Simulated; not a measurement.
# Timings for C9H21In: LDA, CCSD(T) and more

C9H21In (SMILES C[CH](C)[In]([CH](C)C)[CH](C)C) has 31 atoms, and is taken here as neutral and with spin multiplicity 1. A run at the CCSD(T)/def2-TZVPP level (623 basis functions) finished in 86 s, on one NVIDIA H100 GPU and 11 threads of an AMD EPYC 7R13 (Zen 3). Every run below took under five minutes.

Neighbour distances: In–C 2.20 Å, C–C 1.52 to 1.53 Å, C–H 1.09 to 1.10 Å. Single points, run with an electronic-structure code. Settings: core potential. Each one ran with one NVIDIA H100 GPU and 11 threads of an AMD EPYC 7R13 (Zen 3).

| Method | Basis | Energy (hartree) | Correlation energy (hartree) | HOMO–LUMO gap (eV) | Dipole (D) | Wall time | Notes |
| --- | --- | --- | --- | --- | --- | --- | --- |
| LDA | def2-TZVPP (623 functions) | −542.11672 | – | 3.07 | – | 4.8 s |  |
| BLYP-D4 | def2-TZVPP (623 functions) | −545.61789 | – | 3.17 | – | 4.1 s |  |
| B97M-V | def2-TZVPP (623 functions) | −545.85136 | – | 3.41 | – | 6.0 s |  |
| r²SCAN-D4 | def2-TZVPP (623 functions) | −545.68759 | – | 3.65 | 0.31 | 7.5 s | also forces |
| BHLYP-D4 | def2-TZVPP (623 functions) | −545.55027 | – | 6.69 | – | 5.5 s |  |
| HSE06-D4 | def2-TZVPP (623 functions) | −545.38883 | – | 4.30 | – | 4.7 s |  |
| PBE0-D4 | def2-TZVPP (623 functions) | −545.41484 | – | 5.05 | – | 7.5 s |  |
| PBE-QIDH | def2-TZVPP (623 functions) | −545.14719 | – | – | – | 11 s | 13 frozen orbitals |
| MP2 | def2-QZVPP (1225 functions) | −544.53879 | −2.19109 | – | – | 11 s | 13 frozen orbitals |
| RPA@PBE | def2-TZVPP (623 functions) | −545.35248 | −3.12830 | – | – | 11 s | 13 frozen orbitals |
| CCSD(T) | def2-TZVPP (623 functions) | −544.40573 | −2.07600 | – | – | 86 s | 13 frozen orbitals |

No ratio to LDA/def2-TZVPP is drawn for the higher levels, because of different settings or a GPU on a shared host.

The CCSD(T)/def2-TZVPP run was launched with `dft run in.yaml --threads 11 --pin off --events-out ev --progress --plain --max-ram 174080MiB --backend cuda --devices 0, --max-vram 75GiB`.

Each time is the wall time of a single run on a host shared with other jobs, which makes it rough. The program was a development build of December 2026, and later builds may differ in speed. Unless noted, its times include a search for a lower state from other starts. The results hold for the settings shown, and need not be converged.
